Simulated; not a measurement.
What HF and r²SCAN cost for C5H5F3S

C5H5F3S (SMILES C=C(C(C)=S)C(F)(F)F) has 14 atoms, and is taken here as neutral and with spin multiplicity 1. A run at the r²SCAN-D4/def2-SVP level (155 basis functions) took 2.6 s, on 4 threads of an Arm Neoverse V1. Every run below took under ten seconds.

Neighbour distances: C–S 1.63 Å, C–F 1.34 Å, C–C 1.34 to 1.51 Å, C–H 1.08 to 1.09 Å. Single points, run with an electronic-structure code. Each one ran with 4 threads of an Arm Neoverse V1.

Method     Basis                     Energy (hartree)  Wall time  Notes
r²SCAN-D4  def2-SVP (155 functions)  −890.47662        2.6 s      no search from other starts
HF         STO-3G (54 functions)     −877.15871        0.26 s

No ratio is drawn from the two times, since the runs differ in settings.

The r²SCAN-D4/def2-SVP run was launched with:
    dft run input.yaml --threads 4 --pin off --max-ram 7830MiB --events-out events.jsonl --progress --plain --runs-dir runs

Times are wall-clock times, each measured once on a host shared with other jobs, which makes it rough. The program was a development build of December 2026, and later builds may differ in speed. Unless noted, its times include a search for a lower state from other starts. The results hold for the settings shown, and need not be converged.
